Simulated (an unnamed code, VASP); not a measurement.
# How long does r²SCAN take for KTlS2?

The system is a crystal of composition KTlS2. A relaxation of cell and atoms at the r²SCAN+rVV10 level (8 atoms, 6×6×6 k mesh) finished in 62 s in the unnamed code, on 4 threads of an Arm Neoverse V1.

Starting cell: 8 atoms, space group I4_1/amd, edges of 7.034 Å, angles of 128.3°, 128.3° and 76.2°, 26.05 Å³ per atom. Relaxation of cell and atoms, computed with the unnamed code. Further output: fields on a grid. Settings: plane waves to 500 eV with PAW; a 6×6×6 k mesh; no spin polarisation. r²SCAN+rVV10 took 62 s on 4 threads of an Arm Neoverse V1. Result: relaxed volume 26.34 Å³/atom, gap 1.78 eV.

The cell is the same as at the start above. Single point with forces, stress and fields on a grid, run with VASP 6.6.1. Settings: plane waves to 500 eV with PAW (K_sv, S, Tl_d); a 6×6×6 k mesh; no spin polarisation. PBEsol result: gap 1.38 eV, pressure 0.0 GPa, largest force 0.033 eV/Å.

The r²SCAN+rVV10 run was launched with `dft run input.yaml --threads 4 --pin off --max-ram 4608MiB --backend cpu --events-out ev --progress --plain --runs-dir out`.

Each time is the wall time of a single run on a shared host, where other jobs can slow it. The unnamed code was a development build of December 2026, and later builds may differ in speed. Gaps are read on the k mesh, which can miss the band edges. Results belong to these settings; their convergence is not shown here.
